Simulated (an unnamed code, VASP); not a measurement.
# How long does r²SCAN take for Ni15Si5?

The system is a slab of composition Ni15Si5. A relaxation of the atoms at the r²SCAN+rVV10 level (20 atoms, 12×12×1 k mesh) needed 4.9 min in the unnamed code, on 4 threads of an Intel Xeon Platinum 8488C (Sapphire Rapids).

Starting cell: 20 atoms, edges of 4.890, 4.890 and 21.985 Å, angles of 90°, 90° and 120°. Relaxation of the atoms, run with the unnamed code. Further output: fields on a grid. Settings: plane waves to 500 eV with PAW (an earlier set); a 12×12×1 k mesh; no spin polarisation. r²SCAN+rVV10 took 4.9 min on 4 threads of an Intel Xeon Platinum 8488C (Sapphire Rapids). Result: no gap.

Another structure of this composition, at the start: 20 atoms, edges of 4.959, 4.959 and 22.098 Å, angles of 90°, 90° and 120°. Relaxation of the atoms, computed with VASP 6.6.1. Settings: plane waves to 520 eV with PAW (Ni, Si); a 6×6×1 k mesh; no spin polarisation; PBE. Result: no gap.

The r²SCAN+rVV10 run was launched with `dft run input.yaml --threads 4 --pin off --max-ram 10240MiB --backend cpu --events-out ev --progress --plain --runs-dir out`.

Each time is the wall time of a single run on a host shared with other jobs, which makes it rough. The times of the unnamed code are those of a development build of December 2026. Results belong to these settings; their convergence is not shown here.
